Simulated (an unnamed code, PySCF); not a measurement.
The cost of calculations on C6H9P

C6H9P (SMILES C=CC1=CCPC1) has 16 atoms, and is taken here as neutral and with spin multiplicity 1. A run at the CCSD(T)/def2-SVP level (147 basis functions) finished in 30 s in the unnamed code, on 4 threads of an Arm Neoverse V1.

Neighbour distances: C–P 1.89 Å, C–C 1.34 to 1.52 Å, P–H 1.43 Å, C–H 1.09 to 1.11 Å. Single points, run with the unnamed code. Each run used 4 threads of an Arm Neoverse V1.

Method   Basis                       Energy (hartree)  Correlation energy (hartree)  Wall time  Notes
MP2      def2-TZVPP (354 functions)  −574.37358        −1.12996                      11 s       11 frozen orbitals
CCSD(T)  def2-SVP (147 functions)    −573.90735        −1.03614                      30 s       11 frozen orbitals

No cost ratio is given, since the runs differ in settings.

Another geometry was used too. Neighbour distances: C–P 1.87 Å, C–C 1.33 to 1.51 Å, P–H 1.41 Å, C–H 1.08 to 1.10 Å. NMR calculation with field gradients, computed with PySCF 2.14.0 (with in-house routines). Settings: pcSseg-1 (171 functions); density fitting; PBE0. Result: mean C shielding 83.7 ppm, mean H shielding 27.50 ppm, HOMO–LUMO gap 5.76 eV.

Another geometry was used too. Neighbour distances: C–P 1.86 to 1.87 Å, C–C 1.33 to 1.51 Å, P–H 1.41 Å, C–H 1.08 to 1.10 Å. Single point, computed with the unnamed code. Settings: def2-SVP (147 functions); no search from other starts. r²SCAN-D4 took 1.9 s on 4 threads of an Arm Neoverse V1. Result: energy −574.92344 hartree.

The CCSD(T)/def2-SVP run was launched with:
    dft run input.yaml --threads 4 --pin off --max-ram 7830MiB --events-out events.jsonl --progress --plain --runs-dir runs

Times are wall-clock times, each measured once on a shared host, where other jobs can slow it. The unnamed code was a development build of December 2026, and later builds may differ in speed. Unless noted, its times include a search for a lower state from other starts. The results hold for the settings shown, and need not be converged.
